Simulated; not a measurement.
# Timings for InBPNH2: r²SCAN, CCSD(T) and more

InBPNH2 (SMILES [PH2+]=B[N+]#[In-2]) has 6 atoms, and is taken here as neutral and with spin multiplicity 1. A run at the CCSD(T)/def2-TZVP level (161 basis functions) finished in 47 s, on 2 threads of an AMD EPYC 7R43 (Zen 3). Every run below took under a minute.

Neighbour distances: In–N 2.11 Å, B–P 1.89 Å, B–N 1.27 Å, P–H 1.43 Å. Single points, run with an electronic-structure code. Settings: core potential. Each run used 2 threads of an AMD EPYC 7R43 (Zen 3).

| Method | Basis | Energy (hartree) | Correlation energy (hartree) | HOMO–LUMO gap (eV) | Dipole (D) | Wall time | Notes |
| --- | --- | --- | --- | --- | --- | --- | --- |
| PBE0 | def2-TZVPD (191 functions) | −612.14692 | – | 5.41 | 1.15 | 7.2 s | also forces |
| CCSD(T) | def2-TZVP (161 functions) | −611.08901 | −0.75251 | – | – | 47 s | 11 frozen orbitals |

No cost ratio is given, since the runs differ in settings.

Another geometry was used too. Neighbour distances: In–N 2.10 Å, B–P 1.87 Å, B–N 1.26 Å, P–H 1.39 Å. Single point, run with an electronic-structure code. Settings: def2-SVP (82 functions); no search from other starts; core potential. r²SCAN-D4 took 1.8 s on 2 threads of an AMD EPYC 7R43 (Zen 3). Result: energy −612.15891 hartree, HOMO–LUMO gap 4.17 eV.

The CCSD(T)/def2-TZVP run was launched with `dft run input.yaml --threads 2 --pin off --max-ram 4350MiB --events-out events.jsonl --progress --plain --runs-dir runs`.

Times are wall-clock times, each measured once on a shared host, where other jobs can slow it. The program was a development build of December 2026, and later builds may differ in speed. Unless noted, its times include a search for a lower state from other starts. Results belong to these settings; their convergence is not shown here.
